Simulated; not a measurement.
# Timings for CHFGeSn: HF and r²SCAN

CHFGeSn (SMILES [F][Sn]1=[Ge]=[CH]1) has 5 atoms, and is taken here as neutral and with spin multiplicity 3, which need not be its ground state. A run at the r²SCAN-D4/def2-SVP level (91 basis functions) needed 16 s, on 1 thread of an AMD EPYC (Zen 3). Every run below took under a minute.

Neighbour distances include: Sn–Ge 2.85 Å, Sn–F 2.08 Å, Sn–C 2.31 Å, Ge–C 1.89 Å. Single points, run with an electronic-structure code. Settings: unrestricted. Each run used 1 thread of an AMD EPYC (Zen 3).

| Method | Basis | Energy (hartree) | Wall time | Notes |
| --- | --- | --- | --- | --- |
| r²SCAN-D4 | def2-SVP (91 functions) | −2429.41708 | 16 s | no search from other starts; core potential |
| HF | STO-3G (56 functions) | −8150.91021 | 31 s |  |

No ratio is drawn from the two times, since the runs differ in settings.

The r²SCAN-D4/def2-SVP run was launched with `dft run input.yaml --threads 1 --pin off --max-ram 2610MiB --events-out events.jsonl --progress --plain --runs-dir runs`.

Each time is the wall time of a single run on a host shared with other jobs, which makes it rough. The program was a development build of December 2026, and later builds may differ in speed. Unless noted, its times include a search for a lower state from other starts. Results belong to these settings; their convergence is not shown here.
